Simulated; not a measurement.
# What PBE and r²SCAN cost for HfTaRe2

The system is a crystal of composition HfTaRe2. A relaxation of cell and atoms at the r²SCAN level (4 atoms, 12×12×12 k mesh) needed 2.0 min, on 1 thread of an Arm Neoverse V2.

Starting cell: 4 atoms, space group Fm-3m, edges of 4.559 Å, angles of 60°, 16.75 Å³ per atom. Relaxations of cell and atoms, computed with an electronic-structure code. Settings: a 12×12×12 k mesh; no spin polarisation.

| Method | Basis | Relaxed volume (Å³/atom) | Gap (eV) | Wall time | Hardware |
| --- | --- | --- | --- | --- | --- |
| PBE | PAW, 420 eV | 16.96 | none | 50 s | 1 thread, Intel Xeon Platinum 8488C (Sapphire Rapids) |
| r²SCAN | PAW, 500 eV | 16.71 | none | 2.0 min | 1 thread, Arm Neoverse V2 |

No ratio is drawn from the two times, since the runs differ in hardware and settings.

The r²SCAN run was launched with `dft run input.yaml --threads 1 --pin off --max-ram 2560MiB --backend cpu --events-out ev --progress --plain --runs-dir out`.

Times are wall-clock times, each measured once on a shared host, where other jobs can slow it. The program was a development build of December 2026, and later builds may differ in speed. The results hold for the settings shown, and need not be converged.
